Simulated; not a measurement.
Timings for CH4AlClGa: HF and r²SCAN

CH4AlClGa has 8 atoms, and is taken here as neutral and with spin multiplicity 2. A run at the r²SCAN-D4/def2-SVP level (102 basis functions) took 1.3 s, on 2 threads of an AMD EPYC 9R45 (Zen 5). Every run below took under ten seconds.

Neighbour distances include: Ga–Al 2.70 Å, Ga–C 2.24 Å, Al–Cl 2.02 Å, Al–C 2.07 Å. Single points, run with an electronic-structure code. Settings: unrestricted. Each run used 2 threads of an AMD EPYC 9R45 (Zen 5).

Method     Basis                     Energy (hartree)  Wall time  Notes
r²SCAN-D4  def2-SVP (102 functions)  −2667.42242       1.3 s      no search from other starts
HF         STO-3G (45 functions)     −2634.28416       2.0 s

No ratio is drawn from the two times, since the runs differ in settings.

The r²SCAN-D4/def2-SVP run was launched with:
    dft run input.yaml --threads 2 --pin off --max-ram 4350MiB --events-out events.jsonl --progress --plain --runs-dir runs

Times are wall-clock times, each measured once on a shared host, where other jobs can slow it. The program was a development build of December 2026, and later builds may differ in speed. Unless noted, its times include a search for a lower state from other starts. Results belong to these settings; their convergence is not shown here.
